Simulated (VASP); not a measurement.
# How long does r²SCAN take for TiNi14?

The system is a slab of composition TiNi14. A run at the r²SCAN level (15 atoms, 9×9×1 k mesh) took 2.0 h in VASP, with 1 MPI rank on an AMD EPYC (Zen 5).

Cell: 15 atoms, edges of 4.309, 4.309 and 20.125 Å, angles of 90°, 90° and 120°. Single point with forces, stress and populations, run with VASP 6.6.1. Settings: plane waves to 520 eV with PAW (Ni, Ti_sv); a 9×9×1 k mesh; spin-polarised. PBE took 29 min with 1 MPI rank on an AMD EPYC (Zen 5). Result: no gap, largest force 0.009 eV/Å, net moment 6.05 μB.

Another structure of this composition: 15 atoms, edges of 4.263, 4.263 and 20.038 Å, angles of 90°, 90° and 120°. Single point with forces, stress, populations and fields on a grid, run with VASP 6.6.1. Settings: plane waves to 580 eV with PAW (Ni, Ti_sv); a 9×9×1 k mesh; spin-polarised. r²SCAN took 2.0 h with 1 MPI rank on an AMD EPYC (Zen 5). Result: no gap, largest force 0.013 eV/Å, net moment 8.23 μB.

The time of r²SCAN includes a first step with PBE, which took 36 min.

Each step of the r²SCAN run was launched with `mpirun -np 1 vasp_std > vasp.out`.

Times are wall-clock times, each measured once on a host shared with other jobs, which makes it rough. Results belong to these settings; their convergence is not shown here.
